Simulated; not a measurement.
# What r²SCAN and CCSD(T) cost for CH4BSi

CH4BSi (SMILES CB[Si]) has 7 atoms, and is taken here as neutral and with spin multiplicity 2. A run at the CCSD(T)/def2-SVP level (66 basis functions) needed 3.9 s, on 1 thread of an Arm Neoverse V2. Every run below took under ten seconds.

Neighbour distances: B–Si 1.87 Å, B–C 1.55 Å, C–H 1.10 Å, B–H 1.33 Å. Single points, run with an electronic-structure code. Settings: unrestricted. Hardware for each run: 1 thread of an Arm Neoverse V2.

| Method | Basis | Energy (hartree) | Correlation energy (hartree) | Dipole (D) | Wall time | Notes |
| --- | --- | --- | --- | --- | --- | --- |
| PBE0 | def2-TZVPD (153 functions) | −354.58099 | – | 1.33 | 7.2 s | also forces |
| MP2 | def2-TZVPP (160 functions) | −354.11961 | −0.36540 | – | 4.8 s | 7 frozen orbitals |
| CCSD(T) | def2-SVP (66 functions) | −353.94016 | −0.35600 | – | 3.9 s | 7 frozen orbitals |

No ratio to PBE0/def2-TZVPD is drawn for MP2/def2-TZVPP or CCSD(T)/def2-SVP, since the runs differ in settings.

Another geometry was used too. Neighbour distances: B–Si 1.91 Å, B–C 1.60 Å, C–H 1.09 Å, B–H 1.19 Å. Single point, computed with an electronic-structure code. Settings: def2-SVP (66 functions); unrestricted; no search from other starts. r²SCAN-D4 took 3.3 s on 1 thread of an Arm Neoverse V2. Result: energy −354.53554 hartree.

The CCSD(T)/def2-SVP run was launched with `dft run input.yaml --threads 1 --pin off --max-ram 2610MiB --events-out events.jsonl --progress --plain --runs-dir runs`.

Times are wall-clock times, each measured once on a host shared with other jobs, which makes it rough. The times of the program are those of a development build of December 2026. Unless noted, its times include a search for a lower state from other starts. Results belong to these settings; their convergence is not shown here.
